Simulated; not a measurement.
# How long does HSE06 take for Ag2HgGeS4?

The system is a crystal of composition Ag2HgGeS4. A run at the HSE06 level (16 atoms, 4×2×2 k mesh) took 2.0 min, on one NVIDIA H100 GPU and 2 threads of an AMD EPYC 7R13 (Zen 3). Every run below took under five minutes.

Cell: 16 atoms, space group Pc, edges of 6.661, 6.928 and 10.407 Å, angles of 90°, 129.5° and 90°, 23.17 Å³ per atom. Single points with forces, stress and bands on a path, run with an electronic-structure code. Settings: no spin polarisation. Hardware for each run: one NVIDIA H100 GPU and 2 threads of an AMD EPYC 7R13 (Zen 3).

| Method | Basis | k mesh | Gap (eV) | Pressure (GPa) | Largest force (eV/Å) | Wall time | Notes |
| --- | --- | --- | --- | --- | --- | --- | --- |
| PBE | PAW, 420 eV | 6×4×4 | 0.51 | 1.9 | 0.281 | 8.1 s | also fields on a grid |
| r²SCAN | PAW, 500 eV | 6×4×4 | 0.87 | 0.0 | 0.004 | 11 s |  |
| HSE06 | PAW, 420 eV | 4×2×2 | 1.54 | 0.3 | 0.183 | 2.0 min |  |
| PBE0 | PAW, 420 eV | 4×2×2 | 2.19 | 0.2 | 0.201 | 2.4 min |  |

No ratio to PBE is drawn for r²SCAN, HSE06 or PBE0, since the runs differ in settings.

Starting cell: 16 atoms, space group Pc, edges of 6.712, 7.009 and 10.505 Å, angles of 90°, 129.4° and 90°, 23.85 Å³ per atom. Relaxation of cell and atoms, run with an electronic-structure code. Settings: plane waves to 500 eV with PAW; a 4×4×4 k mesh; no spin polarisation. r²SCAN took 26 s on one NVIDIA H100 GPU and 2 threads of an AMD EPYC 7R13 (Zen 3). Result: relaxed volume 23.17 Å³/atom, gap 0.87 eV.

Times are wall-clock times, each measured once on a shared host, where other jobs can slow it. Other jobs may have used the GPU too. The times of the program are those of a development build of December 2026. Gaps are read on the k mesh, which can miss the band edges. Results belong to these settings; their convergence is not shown here.
